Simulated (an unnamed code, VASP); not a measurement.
What PBE and B3LYP cost for WPt

The system is a crystal of composition WPt. A run at the B3LYP level (2 atoms, 4×4×4 k mesh) finished in 21 s in the unnamed code, on one NVIDIA H100 GPU and 2 threads of an AMD EPYC 7R13 (Zen 3).

Cell: 2 atoms, space group Pm-3m, edges of 3.183 Å, angles of 90°, 16.13 Å³ per atom. Single points with forces and stress, run with the unnamed code. Settings: no spin polarisation.

Method  Basis        k mesh  Gap (eV)  Pressure (GPa)  Wall time  Hardware                                            Notes
BLYP    PAW, 420 eV  8×8×8   none      12.0            1.5 s      2 threads, Arm Neoverse V2                          also bands on a path
PBE     PAW, 420 eV  8×8×8   none      0.0             1.4 s      2 threads, Arm Neoverse V2                          also bands on a path
r²SCAN  PAW, 500 eV  8×8×8   none      −5.5            2.8 s      2 threads, Arm Neoverse V2                          also bands on a path
B3LYP   PAW, 420 eV  4×4×4   none      3.0             21 s       1 × NVIDIA H100 + 2 threads, AMD EPYC 7R13 (Zen 3)
HSE06   PAW, 420 eV  4×4×4   none      −8.5            29 s       1 × NVIDIA H100 + 2 threads, AMD EPYC 7R13 (Zen 3)  also bands on a path
PBE0    PAW, 420 eV  4×4×4   none      −8.5            8.7 s      2 threads, Arm Neoverse V1

No ratio to PBE is drawn for the higher levels, since the runs differ in hardware or settings.

The cell is the same as above. Single points, run with VASP 6.6.1. Settings: no spin polarisation.

Method   Basis                   k mesh  Gap (eV)  Pressure (GPa)  Hardware                                                 Notes
PBE      PAW (Pt, W_sv), 520 eV  8×8×8   none      0.0             1 MPI rank, Intel Xeon Platinum 8488C (Sapphire Rapids)  also fields on a grid
r²SCAN   PAW (Pt, W_sv), 520 eV  8×8×8   none      −4.5            1 MPI rank, Intel Xeon Platinum 8259CL (Cascade Lake)    also bands on a path
r²SCANh  PAW (Pt, W_sv), 440 eV  4×4×4   none      −7.6            1 MPI rank, Intel Xeon 6975P-C (Granite Rapids)

The starting cell is the same as above. Relaxations of cell and atoms, computed with the unnamed code. Settings: plane waves to 420 eV with PAW; no spin polarisation.

Method  k mesh  Relaxed volume (Å³/atom)  Gap (eV)  Wall time  Hardware
revPBE  8×8×8   16.28                     none      5.7 s      2 threads, Arm Neoverse V1
B3LYP   4×4×4   16.30                     none      47 s       1 × NVIDIA H100 + 2 threads, AMD EPYC 7R13 (Zen 3)

No cost ratio is given, since the runs differ in hardware and settings.

Each step of the r²SCANh run was launched with:
    mpirun -np 1 vasp_std > vasp.out

Times are wall-clock times, each measured once on a host shared with other jobs, which makes it rough. Other jobs may have used the GPU too. The unnamed code was a development build of December 2026, and later builds may differ in speed. The 4×4×4 mesh is coarse, and a denser one would cost more. Results belong to these settings; their convergence is not shown here.
